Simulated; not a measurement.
# Timings for ZnSi2ClF2: HF and r²SCAN

ZnSi2ClF2 has 6 atoms, and is taken here with a charge of +1 and with spin multiplicity 1. A run at the r²SCAN-D4/def2-SVP level (113 basis functions) took 2.4 s, on 2 threads of an Intel Xeon Platinum 8259CL (Cascade Lake).

Neighbour distances: Zn–Cl 2.67 Å, Zn–Si 2.39 Å, Si–Cl 2.03 Å, Si–F 1.60 to 1.67 Å. Single points, run with an electronic-structure code. Each one ran with 2 threads of an Intel Xeon Platinum 8259CL (Cascade Lake).

| Method | Basis | Energy (hartree) | HOMO–LUMO gap (eV) | Wall time | Notes |
| --- | --- | --- | --- | --- | --- |
| r²SCAN-D4 | def2-SVP (113 functions) | −3017.15837 | 2.10 | 2.4 s | no search from other starts |
| HF | STO-3G (55 functions) | −2979.03568 | – | 2.4 s |  |

No cost ratio is given, since the runs differ in settings.

The r²SCAN-D4/def2-SVP run was launched with `dft run input.yaml --threads 2 --pin off --max-ram 4350MiB --events-out events.jsonl --progress --plain --runs-dir runs`.

Times are wall-clock times, each measured once on a host shared with other jobs, which makes it rough. The times of the program are those of a development build of December 2026. Unless noted, its times include a search for a lower state from other starts. Results belong to these settings; their convergence is not shown here.
